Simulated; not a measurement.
What PBEsol and RPA@HF cost for CH2AlFTe

CH2AlFTe has 6 atoms, and is taken here with a charge of +1 and with spin multiplicity 2. A run at the RPA@HF/def2-TZVPD level (197 basis functions) needed 28 s, on 2 threads of an Arm Neoverse V1.

Neighbour distances include: Al–Te 2.44 Å, C–Te 2.29 Å, Al–C 1.94 Å, C–F 1.37 Å. Single points, computed with an electronic-structure code. Settings: unrestricted; core potential. Hardware for each run: 2 threads of an Arm Neoverse V1.

Method             Basis                       Energy (hartree)  Wall time  Notes
PBEsol-D3(BJ)-ATM  def2-TZVPD (197 functions)  −647.84920        11 s       also forces
B97M-V             def2-SVPD (118 functions)   −649.46739        9.0 s      no search from other starts; scalar-relativistic

No ratio is drawn from the two times, since the runs differ in settings.

Another geometry was used too. Neighbour distances include: Al–Te 2.42 Å, C–Te 2.26 Å, Al–C 1.96 Å, C–F 1.45 Å. The geometry need not be a minimum. Single point, computed with an electronic-structure code. Settings: def2-TZVPD (197 functions); unrestricted; core potential. RPA@HF (11 frozen orbitals) took 28 s on 2 threads of an Arm Neoverse V1. Result: energy −648.11511 hartree, correlation energy −0.98108 hartree.

The RPA@HF/def2-TZVPD run was launched with:
    dft run in.yaml --threads 2 --pin off --events-out ev --progress --plain --max-ram 4352MiB

Each time is the wall time of a single run on a shared host, where other jobs can slow it. The times of the program are those of a development build of December 2026. Unless noted, its times include a search for a lower state from other starts. Results belong to these settings; their convergence is not shown here.
